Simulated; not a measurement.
# How long does RPA@PBE take for Cr2N2?

Cr2N2 has 4 atoms, and is taken here as neutral and with spin multiplicity 3, which need not be its ground state. A run at the RPA@PBE/def2-TZVP level (152 basis functions) finished in 4.7 s, on 4 threads of an Arm Neoverse V2, building on an earlier run.

Neighbour distances: Cr–Cr 2.58 Å, Cr–N 1.95 Å, N–N 1.19 Å. Single points, run with an electronic-structure code. Settings: def2-TZVP (152 functions); unrestricted; no search from other starts; started from an earlier run. Hardware for each run: 4 threads of an Arm Neoverse V2.

| Method | Energy (hartree) | Correlation energy (hartree) | Wall time | Notes |
| --- | --- | --- | --- | --- |
| PBE-D4 | −2197.87833 | – | 2.9 s |  |
| r²SCAN-D4 | −2198.34214 | – | 7.0 s |  |
| B3LYP-D4 | −2198.47872 | – | 4.7 s |  |
| HSE06-D4 | −2197.87029 | – | 4.8 s |  |
| PBE0-D4 | −2197.88945 | – | 4.8 s |  |
| B2PLYP | −2197.94366 | – | 7.5 s | 12 frozen orbitals |
| MP2 | −2196.61134 | −1.05583 | 4.3 s | 12 frozen orbitals |
| RPA@PBE | −2197.12283 | −1.76529 | 4.7 s | 12 frozen orbitals |

No ratio to PBE-D4 is drawn for the higher levels, because of a start from an earlier run. ⟨S²⟩ of the unrestricted determinant reaches 6.31, against 2.00 for a pure spin state.

The RPA@PBE run was launched with `dft run in.yaml --threads 4 --pin off --events-out ev --progress --plain --max-ram 3916MiB`.

Times are wall-clock times, each measured once on a host shared with other jobs, which makes it rough. The program was a development build of December 2026, and later builds may differ in speed. The results hold for the settings shown, and need not be converged.
